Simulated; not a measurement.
# How long does HSE06 take for Al36BN35H?

The system is a supercell of composition Al36BN35H with a charge of −1 per cell. A run at the HSE06 level (73 atoms, 1×1×1 shifted k mesh) needed 84 s, on 8 threads of an Arm Neoverse V1, building on an earlier run.

Cell: 73 atoms, edges of 9.389, 9.389 and 10.035 Å, angles of 90°, 90° and 120°, 10.49 Å³ per atom. Single points with forces, run with an electronic-structure code. Settings: a 1×1×1 shifted k mesh; no spin polarisation. Each run used 8 threads of an Arm Neoverse V1.
- PBE (plane waves to 420 eV with PAW (an earlier set); started from an earlier run): 4.5 s; gap 3.60 eV, largest force 0.035 eV/Å
- r²SCAN (plane waves to 500 eV with PAW (an earlier set)): 10 s; gap 4.09 eV, largest force 0.282 eV/Å
- HSE06 (plane waves to 420 eV with PAW (an earlier set); started from an earlier run; also populations and analysis of states): 84 s; gap 4.67 eV, largest force 0.170 eV/Å

No ratio to PBE is drawn for r²SCAN or HSE06, since the runs differ in settings. From PBE to HSE06 the gap goes from 3.60 to 4.67 eV.

The HSE06 run was launched with `dft run input.yaml --threads 8 --pin off --max-ram 19783MiB --backend cpu --events-out ev --progress --plain --runs-dir out`.

Each time is the wall time of a single run on a shared host, where other jobs can slow it. The times of the program are those of a development build of December 2026. Gaps lie between the cell's highest filled and lowest empty level on the k mesh. The 1×1×1 mesh is coarse, and a denser one would cost more. Results belong to these settings; their convergence is not shown here.
